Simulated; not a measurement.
# CH6INSSi: results and run times by method

CH6INSSi (SMILES C[Si](N)(S)I) has 11 atoms, and is taken here as neutral and with spin multiplicity 1. A geometry optimisation at the B3LYP/def2-SVP level (120 basis functions) took 59 s, on 2 threads of an Arm Neoverse V1.

Neighbour distances at the start include: Si–I 2.43 Å, Si–S 2.10 Å, Si–N 1.69 Å, Si–C 1.77 Å. Geometry optimisations, computed with an electronic-structure code. Settings: def2-SVP (120 functions); core potential.

| Method | Energy (hartree) | Dipole (D) | Wall time | Hardware |
| --- | --- | --- | --- | --- |
| r²SCAN-D4 | −1081.69990 | 3.48 | 51 s | 2 threads, AMD EPYC 7R43 (Zen 3) |
| B3LYP | −1081.81288 | 3.38 | 59 s | 2 threads, Arm Neoverse V1 |

No cost ratio is given, since the runs differ in hardware.

The B3LYP run was launched with `dft run input.yaml --threads 2 --pin off --max-ram 3072MiB --backend cpu --events-out ev --progress --plain --runs-dir out`.

Each time is the wall time of a single run on a host shared with other jobs, which makes it rough. The times of the program are those of a development build of December 2026. Unless noted, its times include a search for a lower state from other starts. The results hold for the settings shown, and need not be converged.
